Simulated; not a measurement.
# In4AsN3 at 3 levels of theory: results, times and hardware

The system is a crystal of composition In4AsN3. A run at the HSE06 level (8 atoms, 6×6×2 k mesh) needed 3.7 min, on 4 threads of an Arm Neoverse V1.

Cell: 8 atoms, space group P3m1, edges of 3.693, 3.693 and 12.372 Å, angles of 90°, 90° and 120°, 18.26 Å³ per atom. Single points with forces, stress and bands on a path, computed with an electronic-structure code. Settings: no spin polarisation. Hardware for each run: 4 threads of an Arm Neoverse V1.
- PBE (plane waves to 420 eV with PAW; 12×12×2 mesh): 17 s; no gap, pressure 3.2 GPa, largest force 0.243 eV/Å
- r²SCAN (plane waves to 500 eV with PAW; 12×12×2 mesh): 18 s; no gap, pressure 0.0 GPa, largest force 0.003 eV/Å
- HSE06 (plane waves to 420 eV with PAW; 6×6×2 mesh): 3.7 min; no gap, pressure −0.8 GPa, largest force 0.141 eV/Å

No ratio to PBE is drawn for r²SCAN or HSE06, since the runs differ in settings.

Starting cell: 8 atoms, space group P3m1, edges of 3.721, 3.721 and 12.576 Å, angles of 90°, 90° and 120°, 18.85 Å³ per atom. Relaxation of cell and atoms, computed with an electronic-structure code. Settings: plane waves to 500 eV with PAW; a 12×12×2 k mesh; no spin polarisation. r²SCAN took 72 s on 4 threads of an Arm Neoverse V1. Result: relaxed volume 18.26 Å³/atom, no gap.

The HSE06 run was launched with `dft run input.yaml --threads 4 --pin off --max-ram 6451MiB --backend cpu --events-out ev --progress --plain --runs-dir out`.

Each time is the wall time of a single run on a shared host, where other jobs can slow it. The times of the program are those of a development build of December 2026. Results belong to these settings; their convergence is not shown here.
